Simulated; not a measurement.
Timings for Sn32S63: r²SCAN and HSE06

The system is a supercell of composition Sn32S63. A run at the HSE06 level (95 atoms, 1×1×1 shifted k mesh) needed 77 s, on one NVIDIA H100 GPU and 4 threads of an AMD EPYC 7R13 (Zen 3).

Cell: 95 atoms, edges of 16.979, 16.979 and 13.519 Å, angles of 124.5°, 124.5° and 95.6°, 21.94 Å³ per atom. Single points with forces, computed with an electronic-structure code. Settings: a 1×1×1 shifted k mesh; no spin polarisation. Hardware for each run: one NVIDIA H100 GPU and 4 threads of an AMD EPYC 7R13 (Zen 3).

Method  Basis                         Gap (eV)  Largest force (eV/Å)  Wall time
r²SCAN  PAW (an earlier set), 500 eV  1.05      0.337                 11 s
HSE06   PAW (an earlier set), 420 eV  1.48      0.534                 77 s

No ratio is drawn from the two times, since the runs differ in settings.

Each time is the wall time of a single run on a shared host, where other jobs can slow it. Other jobs may have used the GPU too. The program was a development build of December 2026, and later builds may differ in speed. Gaps lie between the cell's highest filled and lowest empty level on the k mesh. The 1×1×1 mesh is coarse, and a denser one would cost more. Results belong to these settings; their convergence is not shown here.
